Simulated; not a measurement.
# The cost of calculations on InGaN2

InGaN2 has 4 atoms, and is taken here with a charge of −1 and with spin multiplicity 2. A run at the PBE0-D4/def2-TZVPD level (184 basis functions) took 9.5 s, on 2 threads of an Intel Xeon Platinum 8488C (Sapphire Rapids), building on an earlier run. Every run below took under a minute.

Neighbour distances: In–N 2.45 Å, Ga–N 2.19 Å, N–N 1.24 Å. Single points, run with an electronic-structure code. Settings: def2-TZVPD (184 functions); unrestricted; no search from other starts; core potential; started from an earlier run. Hardware for each run: 2 threads of an Intel Xeon Platinum 8488C (Sapphire Rapids).
- PBE-D4: 5.5 s; energy −2224.15196 hartree
- r²SCAN-D4: 13 s; energy −2224.54434 hartree
- PBE0-D4: 9.5 s; energy −2224.16278 hartree

No ratio to PBE-D4 is drawn for r²SCAN-D4 or PBE0-D4, because of a start from an earlier run. The highest filled level lies above zero in at least one run, where the extra charge is then held only by the finite basis.

The PBE0-D4 run was launched with `dft run in.yaml --threads 2 --pin off --events-out ev --progress --plain --max-ram 4352MiB`.

Times are wall-clock times, each measured once on a shared host, where other jobs can slow it. The program was a development build of December 2026, and later builds may differ in speed. The results hold for the settings shown, and need not be converged.
